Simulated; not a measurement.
# The cost of calculations on YAl2N3

The system is a crystal of composition YAl2N3. A run at the r²SCAN level (6 atoms, 10×10×10 k mesh) finished in 61 s, on 1 thread of an Arm Neoverse V2.

Cell: 6 atoms, space group Imm2, edges of 5.799 Å, angles of 147°, 58.5° and 133.2°, 12.81 Å³ per atom. Single points with forces and stress, computed with an electronic-structure code. Settings: a 10×10×10 k mesh; no spin polarisation. Each one ran with 1 thread of an Arm Neoverse V2.

| Method | Basis | Gap (eV) | Pressure (GPa) | Largest force (eV/Å) | Wall time | Notes |
| --- | --- | --- | --- | --- | --- | --- |
| PBE | PAW, 420 eV | 1.87 | 0.0 | 0.004 | 3.7 min | also bands on a path, DOS, Bader charges, populations and fields on a grid |
| r²SCAN | PAW, 500 eV | 2.29 | −3.0 | 0.126 | 61 s |  |

No ratio is drawn from the two times, since the runs differ in settings.

The r²SCAN run was launched with `dft run input.yaml --threads 1 --pin off --max-ram 2560MiB --backend cpu --events-out ev --progress --plain --runs-dir out`.

Each time is the wall time of a single run on a host shared with other jobs, which makes it rough. The times of the program are those of a development build of December 2026. Gaps are read on the k mesh, which can miss the band edges. Results belong to these settings; their convergence is not shown here.
